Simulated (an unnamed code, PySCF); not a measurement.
# How long does CCSD(T) take for C2H7InO?

C2H7InO has 11 atoms, and is taken here as neutral and with spin multiplicity 1. A run at the CCSD(T)/def2-TZVP level (185 basis functions) needed 47 s in the unnamed code, on 4 threads of an Arm Neoverse V2, building on an earlier run.

Neighbour distances: In–O 2.04 Å, In–C 2.17 to 2.18 Å, O–H 0.98 Å, C–H 1.11 Å. Single points, computed with the unnamed code. Settings: no search from other starts.

| Method | Basis | Energy (hartree) | Correlation energy (hartree) | HOMO–LUMO gap (eV) | Dipole (D) | Wall time | Hardware | Notes |
| --- | --- | --- | --- | --- | --- | --- | --- | --- |
| PBE-D4 | def2-TZVP (185 functions) | −345.66989 | – | 4.70 | 2.37 | 1.4 s | 4 threads, Arm Neoverse V2 | core potential; started from an earlier run; also forces |
| r²SCAN-D4 | def2-TZVP (185 functions) | −345.84125 | – | 5.26 | – | 2.2 s | 4 threads, Arm Neoverse V2 | core potential; started from an earlier run |
| HF | STO-3G (49 functions) | −5835.61943 | – | 13.86 | – | 0.25 s | 4 threads, Arm Neoverse V2 |  |
| HSE06-D4 | def2-TZVP (185 functions) | −345.66879 | – | 5.93 | – | 1.7 s | 4 threads, Arm Neoverse V2 | core potential; started from an earlier run |
| PBE0-D4 | def2-TZVP (185 functions) | −345.67912 | – | 6.68 | – | 1.6 s | 4 threads, Arm Neoverse V2 | core potential; started from an earlier run |
| ωB97M-V | def2-TZVP (185 functions) | −345.72532 | – | 10.19 | – | 5.5 s | 4 threads, Arm Neoverse V2 | core potential; started from an earlier run |
| PBE-QIDH | def2-TZVP (185 functions) | −345.44236 | – | – | – | 2.9 s | 4 threads, Arm Neoverse V2 | 7 frozen orbitals; core potential; started from an earlier run |
| MP2 | def2-TZVP (185 functions) | −344.83105 | −0.88411 | – | – | 4.1 s | 2 threads, Intel Xeon Platinum 8488C (Sapphire Rapids) | 7 frozen orbitals; core potential; started from an earlier run |
| RPA@PBE | def2-TZVP (185 functions) | −345.26543 | −1.37392 | – | – | 3.4 s | 4 threads, Arm Neoverse V2 | 7 frozen orbitals; core potential; started from an earlier run |
| CCSD(T) | def2-TZVP (185 functions) | −344.88827 | −0.94133 | – | – | 47 s | 4 threads, Arm Neoverse V2 | 7 frozen orbitals; core potential; started from an earlier run |

No ratio to PBE-D4/def2-TZVP is drawn for the higher levels, since the runs differ in hardware or settings. MP2/def2-TZVP gives 94 % of the correlation energy of CCSD(T)/def2-TZVP.

Another geometry was used too. Neighbour distances: In–O 2.01 Å, In–C 2.14 to 2.15 Å, O–H 0.96 Å, C–H 1.09 Å. Single points, computed with PySCF 2.14.0. Settings: density fitting; core potential. Hardware for each run: 2 threads of an AMD EPYC 7R32 (Zen 2).

| Method | Basis | Energy (hartree) | Correlation energy (hartree) | HOMO–LUMO gap (eV) | Dipole (D) | Notes |
| --- | --- | --- | --- | --- | --- | --- |
| PBE-D4 | def2-TZVPP (241 functions) | −345.67389 | – | 4.79 | 2.20 |  |
| r²SCAN-D4 | def2-TZVPP (241 functions) | −345.84753 | – | 5.31 | 2.31 |  |
| B3LYP-D4 | def2-TZVPP (241 functions) | −345.95033 | – | 6.22 | 2.37 |  |
| PBE-QIDH | def2-TZVPP (241 functions) | −345.45722 | – | – | – | 7 frozen orbitals |
| MP2 | def2-TZVPP (241 functions) | −344.85862 | −0.90408 | – | – | 7 frozen orbitals |
| CCSD(T) | def2-TZVP (185 functions) | −344.89004 | −0.93939 | – | – | 7 frozen orbitals |

The CCSD(T)/def2-TZVP (unnamed code) run was launched with `dft run in.yaml --threads 4 --pin off --events-out ev --progress --plain --max-ram 3916MiB`.

Each time is the wall time of a single run on a shared host, where other jobs can slow it. The unnamed code was a development build of December 2026, and later builds may differ in speed. The results hold for the settings shown, and need not be converged.
